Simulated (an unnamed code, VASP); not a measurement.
# Ni6 at 2 levels of theory: results, times and hardware

The system is a supercell of composition Ni6. A relaxation of the atoms and part of the cell at the r²SCAN level (6 atoms, 24×24×7 k mesh) needed 9.7 min in the unnamed code, on 8 threads of an AMD EPYC (Zen 3).

Starting cell: 6 atoms, edges of 2.461, 2.461 and 12.057 Å, angles of 90°, 90° and 120°, 10.54 Å³ per atom. Relaxation of the atoms and part of the cell, computed with the unnamed code. Further output: populations and fields on a grid. Settings: plane waves to 500 eV with PAW (an earlier set); a 24×24×7 k mesh; spin-polarised. r²SCAN took 9.7 min on 8 threads of an AMD EPYC (Zen 3). Result: relaxed volume 10.54 Å³/atom, no gap, net moment 4.45 μB.

Another structure of this composition: 6 atoms, edges of 2.488, 2.488 and 12.188 Å, angles of 90°, 90° and 120°, 10.89 Å³ per atom. Single point with forces, stress and populations, computed with VASP 6.6.1. Settings: plane waves to 520 eV with PAW (Ni); a 21×21×7 k mesh; spin-polarised; PBE. Result: no gap, pressure −0.1 GPa, net moment 3.73 μB.

The r²SCAN run was launched with `dft run input.yaml --threads 8 --pin off --max-ram 22528MiB --backend cpu --events-out ev --progress --plain --runs-dir out`.

Times are wall-clock times, each measured once on a shared host, where other jobs can slow it. The unnamed code was a development build of December 2026, and later builds may differ in speed. With spin, its times can include a search for a lower state. Some runs may not have reached the lowest state. Results belong to these settings; their convergence is not shown here.
